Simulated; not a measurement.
# Timings for BaSn5: PBE, r²SCAN and more

The system is a crystal of composition BaSn5. A relaxation of cell and atoms at the r²SCAN level (6 atoms, 6×6×4 k mesh) finished in 64 s, on 2 threads of an Arm Neoverse V2.

Starting cell: 6 atoms, space group P6/mmm, edges of 5.387, 5.387 and 7.313 Å, angles of 90°, 90° and 120°, 30.64 Å³ per atom. Relaxations of cell and atoms, computed with an electronic-structure code. Settings: no spin polarisation.
- LDA (plane waves to 420 eV with PAW; 6×6×4 mesh): 31 s on 2 threads of an Arm Neoverse V2; relaxed volume 28.22 Å³/atom, no gap
- PBE (plane waves to 420 eV with PAW; 6×6×4 mesh): 25 s on 2 threads of an Arm Neoverse V2; relaxed volume 30.94 Å³/atom, no gap
- r²SCAN (plane waves to 500 eV with PAW; 6×6×4 mesh): 64 s on 2 threads of an Arm Neoverse V2; relaxed volume 30.47 Å³/atom, no gap
- r²SCAN (plane waves to 500 eV with PAW; 9×9×6 mesh): 4.7 min on 1 thread of an Arm Neoverse V1; relaxed volume 30.41 Å³/atom, no gap

No ratio to PBE is drawn for r²SCAN (6×6×4 mesh) or r²SCAN (9×9×6 mesh), since the runs differ in hardware or settings.

The r²SCAN (6×6×4 mesh) run was launched with `dft run input.yaml --threads 2 --pin off --max-ram 5632MiB --backend cpu --events-out ev --progress --plain --runs-dir out`.

Each time is the wall time of a single run on a shared host, where other jobs can slow it. The times of the program are those of a development build of December 2026. Results belong to these settings; their convergence is not shown here.
